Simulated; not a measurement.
# Timings for C2H7BFNSn: PBE0 and B3LYP

C2H7BFNSn (SMILES [CH3][SnH2][N]1CB1F) has 13 atoms, and is taken here as neutral and with spin multiplicity 1. A geometry optimisation at the B3LYP-D4/def2-SVP level (131 basis functions) finished in 2.4 min, on 2 threads of an Arm Neoverse V2. Every run below took under five minutes.

Neighbour distances at the start include: Sn–N 2.10 Å, Sn–C 2.17 Å, B–F 1.47 Å, C–N 1.46 Å. Geometry optimisations, run with an electronic-structure code. Settings: def2-SVP (131 functions); core potential.

| Method | Energy (hartree) | Dipole (D) | Wall time | Hardware |
| --- | --- | --- | --- | --- |
| B3LYP-D4 | −474.08594 | 2.76 | 2.4 min | 2 threads, Arm Neoverse V2 |
| PBE0-D4 | −473.71681 | 2.76 | 3.3 min | 2 threads, Arm Neoverse V1 |

No ratio is drawn from the two times, since the runs differ in hardware.

The B3LYP-D4 run was launched with `dft run input.yaml --threads 2 --pin off --max-ram 3072MiB --backend cpu --events-out ev --progress --plain --runs-dir out`.

Each time is the wall time of a single run on a shared host, where other jobs can slow it. The program was a development build of December 2026, and later builds may differ in speed. Unless noted, its times include a search for a lower state from other starts. The results hold for the settings shown, and need not be converged.
